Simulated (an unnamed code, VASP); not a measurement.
# How long does r²SCAN take for TaNi?

The system is a crystal of composition TaNi. A run at the r²SCAN level (2 atoms, 11×11×10 k mesh) took 2.9 min in VASP, with 1 MPI rank on an AMD EPYC 7R13 (Zen 3).

Starting cell: 2 atoms, space group P4/mmm, edges of 2.763, 2.763 and 3.621 Å, angles of 90°, 13.82 Å³ per atom. Relaxation of cell and atoms, computed with the unnamed code. Settings: plane waves to 420 eV with PAW; a 6×6×6 k mesh; no spin polarisation; PBE. Result: relaxed volume 14.44 Å³/atom, no gap.

Another cell: 2 atoms, space group P4/mmm, edges of 2.972, 2.972 and 3.299 Å, angles of 90°, 14.56 Å³ per atom. Single point with forces, stress and fields on a grid, run with VASP 6.6.1. Settings: plane waves to 520 eV with PAW (Ni, Ta_pv); an 11×11×10 k mesh; no spin polarisation. r²SCAN took 2.9 min with 1 MPI rank on an AMD EPYC 7R13 (Zen 3). Result: no gap, pressure −5.1 GPa.

The time of r²SCAN includes a first step with PBE, which took 36 s.

Each step of the r²SCAN run was launched with `mpirun -np 1 vasp_std > vasp.out`.

Each time is the wall time of a single run on a shared host, where other jobs can slow it. Results belong to these settings; their convergence is not shown here.
